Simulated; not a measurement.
# C4H8BNSi: results and run times by method

C4H8BNSi (SMILES BC1=C[SiH2]C=C1N) has 15 atoms, and is taken here as neutral and with spin multiplicity 1. A run at the r²SCAN-D4/def2-SVP level (142 basis functions) needed 1.9 s, on 2 threads of an Intel Xeon 6975P-C (Granite Rapids). Every run below took under ten seconds.

Neighbour distances include: Si–C 1.85 to 1.89 Å, C–N 1.36 Å, C–C 1.35 to 1.49 Å, B–C 1.54 Å. Single points, run with an electronic-structure code. Hardware for each run: 2 threads of an Intel Xeon 6975P-C (Granite Rapids).
- r²SCAN-D4 (def2-SVP, 142 functions; no search from other starts): 1.9 s; energy −525.84779 hartree, HOMO–LUMO gap 1.82 eV
- HF (STO-3G, 47 functions): 0.24 s; energy −517.92731 hartree

No ratio is drawn from the two times, since the runs differ in settings.

The r²SCAN-D4/def2-SVP run was launched with `dft run input.yaml --threads 2 --pin off --max-ram 5220MiB --events-out events.jsonl --progress --plain --runs-dir runs`.

Each time is the wall time of a single run on a host shared with other jobs, which makes it rough. The times of the program are those of a development build of December 2026. Unless noted, its times include a search for a lower state from other starts. Results belong to these settings; their convergence is not shown here.
